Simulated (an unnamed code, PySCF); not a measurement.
# C7H5P at 3 levels of theory: results, times and hardware

C7H5P (SMILES C#Cc1cccpc1) has 13 atoms, and is taken here as neutral and with spin multiplicity 1.

Neighbour distances: C–P 1.73 Å, C–C 1.20 to 1.42 Å, C–H 1.05 to 1.08 Å. Single points, run with the unnamed code. Each run used 4 threads of an Arm Neoverse V1.

| Method | Basis | Energy (hartree) | Wall time | Notes |
| --- | --- | --- | --- | --- |
| r²SCAN-D4 | def2-SVP (141 functions) | −610.53385 | 1.9 s | no search from other starts |
| HF | STO-3G (49 functions) | −601.53462 | 0.20 s |  |

No ratio is drawn from the two times, since the runs differ in settings.

Another geometry was used too. Neighbour distances: C–P 1.73 to 1.74 Å, C–C 1.20 to 1.42 Å, C–H 1.05 to 1.08 Å. NMR calculation with field gradients, computed with PySCF 2.14.0 (with in-house routines). Settings: pcSseg-1 (168 functions); density fitting; PBE0. Result: mean C shielding 55.1 ppm, mean H shielding 24.16 ppm, HOMO–LUMO gap 5.40 eV.

The r²SCAN-D4/def2-SVP run was launched with `dft run input.yaml --threads 4 --pin off --max-ram 7830MiB --events-out events.jsonl --progress --plain --runs-dir runs`.

Each time is the wall time of a single run on a shared host, where other jobs can slow it. The unnamed code was a development build of December 2026, and later builds may differ in speed. Unless noted, its times include a search for a lower state from other starts. The results hold for the settings shown, and need not be converged.
